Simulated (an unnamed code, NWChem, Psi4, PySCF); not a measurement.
The cost of calculations on SnH2Cl

SnH2Cl (SMILES [Cl][SnH2]) has 4 atoms, and is taken here as neutral and with spin multiplicity 2.

Neighbour distances: Sn–Cl 2.34 Å, Sn–H 1.72 Å. Single points, computed with the unnamed code. Settings: STO-3G (38 functions); unrestricted. Each run used 1 thread of an Arm Neoverse V2.

Method    Energy (hartree)  Correlation energy (hartree)  Wall time  Notes
PBE       −6420.90310       –                             2.8 s
SVWN5     −6414.42477       –                             1.6 s
r²SCAN    −6421.90584       –                             8.7 s
HF        −6419.07647       –                             0.69 s
B3LYP     −6421.71996       –                             3.3 s
PBE0      −6421.31448       –                             3.3 s
ωB97M-V   −6421.87897       –                             30 s
B2PLYP    −6421.08489       –                             3.6 s      23 frozen orbitals
MP2       −6419.10673       −0.03026                      0.75 s     23 frozen orbitals
RPA@PBE   −6419.14775       −0.08878                      3.3 s      23 frozen orbitals
CCSD(T)   −6419.12290       −0.04643                      0.91 s     23 frozen orbitals
CCSDT     −6419.12314       −0.04667                      1.3 s      23 frozen orbitals
CCSDT(Q)  −6419.12315       −0.04668                      1.9 s      23 frozen orbitals
full CI   −6419.12315       –                             2.9 s      23 frozen orbitals

No ratio to PBE is drawn for the higher levels, because of different settings or searches for a lower state. CCSDT(Q) lies 0.25 millihartree below CCSD(T).

The geometry is the same as above. Single points, computed with PySCF 2.14.0. Settings: STO-3G (38 functions); unrestricted. Each one ran with 1 thread of an Arm Neoverse V2.

Method   Energy (hartree)  Correlation energy (hartree)  Dipole (D)  Notes
PBE      −6420.90310       –                             2.97
r²SCAN   −6421.90593       –                             3.22
B3LYP    −6421.71996       –                             3.19
B2PLYP   −6421.08489       –                             –           23 frozen orbitals
MP2      −6419.10673       −0.03026                      –           23 frozen orbitals
CISD     −6419.12132       −0.04486                      –           23 frozen orbitals
CCSD(T)  −6419.12290       −0.04643                      –           23 frozen orbitals
CCSDT    −6419.12314       −0.04667                      –           23 frozen orbitals

CCSDT lies 0.24 millihartree below CCSD(T).

The geometry is the same as above. Single points, computed with Psi4 1.11. Settings: unrestricted.

Method      Basis                       Energy (hartree)  Correlation energy (hartree)  Dipole (D)  Hardware                                              Notes
SVWN5       def2-TZVP (99 functions)    −673.87831        –                             2.24        1 thread, Intel Xeon Platinum 8259CL (Cascade Lake)   core potential
N12-SX      STO-3G (38 functions)       −6414.17605       –                             3.20        1 thread, Intel Xeon Platinum 8259CL (Cascade Lake)
DSD-PBEP86  def2-QZVPP (212 functions)  −675.16726        –                             –           1 thread, Intel Xeon 6975P-C (Granite Rapids)         9 frozen orbitals; density fitting; core potential; density fitting for correlation
CCSD        LANL2DZ (20 functions)      −19.19775         −0.08706                      –           1 thread, Intel Xeon Platinum 8581C (Emerald Rapids)  no frozen orbitals; core potential; Cartesian functions

No ratio to SVWN5/def2-TZVP is drawn for N12-SX/STO-3G, DSD-PBEP86/def2-QZVPP or CCSD/LANL2DZ, since the runs differ in hardware or settings. A busy host probably lengthened the run of CCSD/LANL2DZ.

The geometry is the same as above. Single points, computed with NWChem 7.3.0. Settings: core potential.

Method  Basis                          Energy (hartree)  Correlation energy (hartree)  Dipole (D)  Hardware                                              Notes
SVWN5   def2-TZVP (99 functions)       −673.87831        –                             2.24        1 thread, Intel Xeon 6975P-C (Granite Rapids)         unrestricted; also forces
HF      def2-SVP (54 functions)        −673.87143        –                             –           1 thread, Intel Xeon 6975P-C (Granite Rapids)         unrestricted; also forces
ωB97X   def2-TZVP (99 functions)       −675.75065        –                             2.52        1 thread, Intel Xeon 6975P-C (Granite Rapids)         unrestricted; also forces
B2PLYP  def2-SVP (54 functions)        −675.11494        –                             –           1 thread, Intel Xeon Platinum 8259CL (Cascade Lake)   9 frozen orbitals; unrestricted
CCSD    6-31G*/LANL2DZ (31 functions)  −464.07532        −0.19279                      –           1 thread, Intel Xeon Platinum 8581C (Emerald Rapids)  5 frozen orbitals; restricted open-shell; Cartesian functions

The DSD-PBEP86/def2-QZVPP run was launched with:
    psi4 --qcschema input.json -n 1 --memory 1600MB

Each time is the wall time of a single run on a shared host, where other jobs can slow it. The times of the unnamed code are those of a development build of December 2026. Unless noted, its times include a search for a lower state from other starts. The results hold for the settings shown, and need not be converged.
